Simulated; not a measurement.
# CuNH4O: results and run times by method

CuNH4O has 7 atoms, and is taken here as neutral and with spin multiplicity 3, which need not be its ground state. A run at the r²SCAN-D4/def2-SVP level (79 basis functions) finished in 2.3 s, on 2 threads of an AMD EPYC 9R45 (Zen 5).

Neighbour distances: Cu–O 1.61 Å, Cu–N 2.14 Å, Cu–H 1.48 Å, N–H 1.01 to 1.02 Å. Single points, computed with an electronic-structure code. Settings: unrestricted. Each run used 2 threads of an AMD EPYC 9R45 (Zen 5).

| Method | Basis | Energy (hartree) | Wall time | Notes |
| --- | --- | --- | --- | --- |
| r²SCAN-D4 | def2-SVP (79 functions) | −1772.37563 | 2.3 s | no search from other starts |
| HF | STO-3G (32 functions) | −1750.40518 | 1.3 s |  |

No cost ratio is given, since the runs differ in settings. ⟨S²⟩ of the unrestricted determinant reaches 2.63, against 2.00 for a pure spin state.

The r²SCAN-D4/def2-SVP run was launched with `dft run input.yaml --threads 2 --pin off --max-ram 5220MiB --events-out events.jsonl --progress --plain --runs-dir runs`.

Each time is the wall time of a single run on a shared host, where other jobs can slow it. The program was a development build of December 2026, and later builds may differ in speed. Unless noted, its times include a search for a lower state from other starts. Results belong to these settings; their convergence is not shown here.
